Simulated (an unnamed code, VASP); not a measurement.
# Pb32S33: PBEsol and HSE06

The system is a supercell of composition Pb32S33. A run at the HSE06 level (65 atoms, 1×1×1 shifted k mesh) finished in 30 s in the unnamed code, on one NVIDIA GB200 GPU and 8 threads of an Arm Neoverse V2.

Cell: 65 atoms, edges of 11.800 Å, angles of 90°, 25.28 Å³ per atom. Single point with forces, populations and analysis of states, computed with the unnamed code. Settings: plane waves to 420 eV with PAW; a 1×1×1 shifted k mesh; no spin polarisation; symmetry off. HSE06 took 30 s on one NVIDIA GB200 GPU and 8 threads of an Arm Neoverse V2. Result: gap 1.95 eV, largest force 0.322 eV/Å.

The cell is the same as above. Single point with forces, stress and fields on a grid, run with VASP 6.6.1. Settings: plane waves to 400 eV with PAW (Pb_d, S); a 1×1×1 shifted k mesh; no spin polarisation; symmetry off. PBEsol result: gap 1.27 eV, pressure 1.2 GPa, largest force 0.108 eV/Å.

The HSE06 run was launched with `dft run in.yaml --threads 8 --pin off --max-ram 118750MiB --runs-dir r --events-out ev --progress --plain --backend cuda --devices 0, --max-vram 170GiB`.

Each time is the wall time of a single run on a host shared with other jobs, which makes it rough. Other jobs may have used the GPU too. The unnamed code was a development build of December 2026, and later builds may differ in speed. Gaps lie between the cell's highest filled and lowest empty level on the k mesh. The results hold for the settings shown, and need not be converged.
